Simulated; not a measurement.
# B8H14 at 3 levels of theory: results, times and hardware

B8H14 has 22 atoms, and is taken here with a charge of −1 and with spin multiplicity 2. A run at the PBE0-D4/def2-TZVPD level (422 basis functions) took 55 s, on 4 threads of an Arm Neoverse V2. Every run below took under a minute.

Neighbour distances: B–B 1.74 to 1.90 Å, B–H 1.20 to 1.40 Å. Single points, computed with an electronic-structure code. Settings: def2-TZVPD (422 functions); unrestricted; no search from other starts. Each one ran with 4 threads of an Arm Neoverse V2.
- BLYP-D4 (started from an earlier run): 55 s; energy −207.14885 hartree
- PBE-D4 (started from an earlier run): 30 s; energy −206.96003 hartree
- PBE0-D4: 55 s; energy −207.01989 hartree

No ratio to PBE-D4 is drawn for PBE0-D4, since the runs differ in settings. The highest filled level lies above zero in at least one run, where the extra charge is then held only by the finite basis.

The PBE0-D4 run was launched with `dft run in.yaml --threads 4 --pin off --events-out ev --progress --plain --max-ram 4787MiB`.

Times are wall-clock times, each measured once on a host shared with other jobs, which makes it rough. The program was a development build of December 2026, and later builds may differ in speed. Results belong to these settings; their convergence is not shown here.
